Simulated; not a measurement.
How long does CCSDT(Q) take for BN?

BN has 2 atoms, and is taken here with a charge of −1 and with spin multiplicity 4, which need not be its ground state. A run at the CCSDT(Q)/aug-cc-pVDZ level (46 basis functions) took 4.5 min, on 1 thread of an AMD EPYC. Every run below took under five minutes.

Neighbour distances: B–N 1.41 Å. Single points, computed with an electronic-structure code. Each run used 1 thread of an AMD EPYC.

Method    Basis                       Energy (hartree)  Correlation energy (hartree)  Wall time  Notes
LDA       aug-cc-pVDZ (46 functions)  −78.66602         –                             8.0 s      unrestricted
PBE       aug-cc-pVDZ (46 functions)  −79.30734         –                             15 s       unrestricted
B97M-V    aug-cc-pVDZ (46 functions)  −79.40937         –                             41 s       unrestricted
r²SCAN    aug-cc-pVDZ (46 functions)  −79.36616         –                             24 s       unrestricted; also forces
HF        aug-cc-pVDZ (46 functions)  −78.96195         –                             7.0 s      unrestricted
B3LYP     aug-cc-pVDZ (46 functions)  −79.40934         –                             17 s       unrestricted
PBE0      aug-cc-pVDZ (46 functions)  −79.30512         –                             17 s       unrestricted; also forces
ωB97M-V   aug-cc-pVDZ (46 functions)  −79.36916         –                             24 s       unrestricted; also forces
B2PLYP    aug-cc-pVDZ (46 functions)  −79.32371         –                             10 s       2 frozen orbitals; unrestricted
MP2       aug-cc-pVDZ (46 functions)  −79.19237         −0.20198                      12 s       2 frozen orbitals; restricted open-shell; scalar-relativistic
RPA@PBE   aug-cc-pVDZ (46 functions)  −79.29972         −0.35959                      20 s       2 frozen orbitals; unrestricted
CCSD(T)   aug-cc-pVDZ (46 functions)  −79.19192         −0.23548                      41 s       2 frozen orbitals; restricted open-shell; also forces
CCSDT(Q)  aug-cc-pVDZ (46 functions)  −79.20294         −0.24099                      4.5 min    2 frozen orbitals; unrestricted
full CI   STO-3G (10 functions)       −77.78800         –                             1.7 s      2 frozen orbitals; restricted open-shell; also forces

No ratio to PBE/aug-cc-pVDZ is drawn for the higher levels, because of different settings or searches for a lower state. The highest filled level lies above zero in at least one run, where the extra charge is then held only by the finite basis. The T1 diagnostic reaches 0.047, so coupled cluster is less dependable here than usual. A busy host probably lengthened the run of HF/aug-cc-pVDZ.

The CCSDT(Q)/aug-cc-pVDZ run was launched with:
    dft run in.yaml --threads 1 --pin off --events-out ev --progress --plain --max-ram 2393MiB

Times are wall-clock times, each measured once on a shared host, where other jobs can slow it. The program was a development build of December 2026, and later builds may differ in speed. Unless noted, its times include a search for a lower state from other starts. The results hold for the settings shown, and need not be converged.
